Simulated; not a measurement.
# How long does CCSD(T) take for C3H6ClN?

C3H6ClN (SMILES CN=C(C)Cl) has 11 atoms, and is taken here as neutral and with spin multiplicity 1. A run at the CCSD(T)/def2-TZVPP level (250 basis functions) needed 2.7 min, on 4 threads of an Arm Neoverse V1.

Neighbour distances: C–Cl 1.79 Å, C–N 1.24 to 1.43 Å, C–C 1.49 Å, C–H 1.09 Å. Single points, run with an electronic-structure code. Each run used 4 threads of an Arm Neoverse V1.

| Method | Basis | Energy (hartree) | Correlation energy (hartree) | HOMO–LUMO gap (eV) | Dipole (D) | Wall time | Notes |
| --- | --- | --- | --- | --- | --- | --- | --- |
| LDA | def2-TZVPP (250 functions) | −629.91900 | – | 5.00 | – | 1.6 s |  |
| BLYP-D4 | def2-TZVPP (250 functions) | −632.89529 | – | 5.11 | – | 2.4 s |  |
| B97M-V | def2-TZVPP (250 functions) | −632.83018 | – | 5.90 | – | 9.5 s |  |
| r²SCAN-D4 | def2-TZVPP (250 functions) | −632.82399 | – | 5.62 | 0.62 | 5.5 s | also forces |
| BHLYP-D4 | def2-TZVPP (250 functions) | −632.85142 | – | 10.15 | – | 3.4 s |  |
| HSE06-D4 | def2-TZVPP (250 functions) | −632.58376 | – | 6.79 | – | 3.6 s |  |
| PBE0-D4 | def2-TZVPP (250 functions) | −632.60178 | – | 7.58 | – | 3.3 s |  |
| PBE-QIDH | def2-TZVPP (250 functions) | −632.48374 | – | – | – | 6.5 s | 9 frozen orbitals |
| MP2 | def2-QZVPP (478 functions) | −632.09852 | −0.96781 | – | – | 25 s | 9 frozen orbitals |
| RPA@PBE | def2-TZVPP (250 functions) | −632.52634 | −1.47249 | – | – | 6.0 s | 9 frozen orbitals |
| CCSD(T) | def2-TZVPP (250 functions) | −632.09773 | −0.98765 | – | – | 2.7 min | 9 frozen orbitals |

On like hardware and at like settings, PBE-QIDH/def2-TZVPP took about 0.68 times as long as B97M-V/def2-TZVPP, RPA@PBE/def2-TZVPP about 0.63 times and CCSD(T)/def2-TZVPP about 17 times. A ratio under one can come from fewer iterations or a quieter host. No ratio to B97M-V/def2-TZVPP is drawn for MP2/def2-QZVPP, since the runs differ in settings.

The CCSD(T)/def2-TZVPP run was launched with `dft run in.yaml --threads 4 --pin off --events-out ev --progress --plain --max-ram 10444MiB`.

Times are wall-clock times, each measured once on a shared host, where other jobs can slow it. The program was a development build of December 2026, and later builds may differ in speed. Unless noted, its times include a search for a lower state from other starts. The results hold for the settings shown, and need not be converged.
